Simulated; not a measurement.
# Timings for C6H6SeSi: r²SCAN, CCSD(T) and more

C6H6SeSi (SMILES C#Cc1cc[se]c1[SiH3]) has 14 atoms, and is taken here as neutral and with spin multiplicity 1. A run at the CCSD(T)/def2-SVP level (164 basis functions) took 2.4 min, on 2 threads of an Arm Neoverse V1. Every run below took under five minutes.

Neighbour distances include: C–Se 1.87 to 1.88 Å, Si–C 1.88 Å, C–C 1.22 to 1.44 Å, Si–H 1.49 Å. Single points, run with an electronic-structure code. Each one ran with 2 threads of an Arm Neoverse V1.
- MP2 (def2-TZVPP, 360 functions; 20 frozen orbitals): 32 s; energy −2920.81258 hartree, correlation energy −1.33307 hartree
- CCSD(T) (def2-SVP, 164 functions; 20 frozen orbitals): 2.4 min; energy −2920.02674 hartree, correlation energy −1.20235 hartree

No cost ratio is given, since the runs differ in settings.

Another geometry was used too. Neighbour distances include: C–Se 1.86 to 1.87 Å, Si–C 1.88 Å, C–C 1.20 to 1.43 Å, Si–H 1.46 to 1.47 Å. Single point, computed with an electronic-structure code. Settings: def2-SVP (164 functions); no search from other starts. r²SCAN-D4 took 6.9 s on 2 threads of an Arm Neoverse V1. Result: energy −2922.48368 hartree, HOMO–LUMO gap 3.91 eV.

The CCSD(T)/def2-SVP run was launched with `dft run input.yaml --threads 2 --pin off --max-ram 5220MiB --events-out events.jsonl --progress --plain --runs-dir runs`.

Times are wall-clock times, each measured once on a shared host, where other jobs can slow it. The times of the program are those of a development build of December 2026. Unless noted, its times include a search for a lower state from other starts. The results hold for the settings shown, and need not be converged.
